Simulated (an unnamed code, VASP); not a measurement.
# How long does r²SCAN take for Ge3Si?

The system is a periodic cell of composition Ge3Si. A relaxation of cell and atoms at the r²SCAN level (16 atoms, 5×5×6 k mesh) took 10 min in the unnamed code, on 8 threads of an Arm Neoverse N1.

Starting cell: 16 atoms, space group P1, edges of 7.892, 7.895 and 6.518 Å, angles of 90°, 90° and 120°, 21.98 Å³ per atom. Relaxation of cell and atoms, run with the unnamed code. Settings: plane waves to 500 eV with PAW; a 5×5×6 k mesh; no spin polarisation. r²SCAN took 10 min on 8 threads of an Arm Neoverse N1. Result: relaxed volume 22.03 Å³/atom, gap 0.39 eV.

The cell is the same as at the start above. Single point with forces and stress, run with VASP 6.6.1. Settings: plane waves to 500 eV with PAW (Ge_d, Si); a 5×5×6 k mesh; no spin polarisation; PBEsol. Result: gap 0.04 eV, pressure −0.1 GPa, largest force 0.010 eV/Å.

The r²SCAN run was launched with `dft run input.yaml --threads 8 --pin off --max-ram 12288MiB --backend cpu --events-out ev --progress --plain --runs-dir out`.

Each time is the wall time of a single run on a shared host, where other jobs can slow it. The times of the unnamed code are those of a development build of December 2026. Gaps are read on the k mesh, which can miss the band edges. Results belong to these settings; their convergence is not shown here.
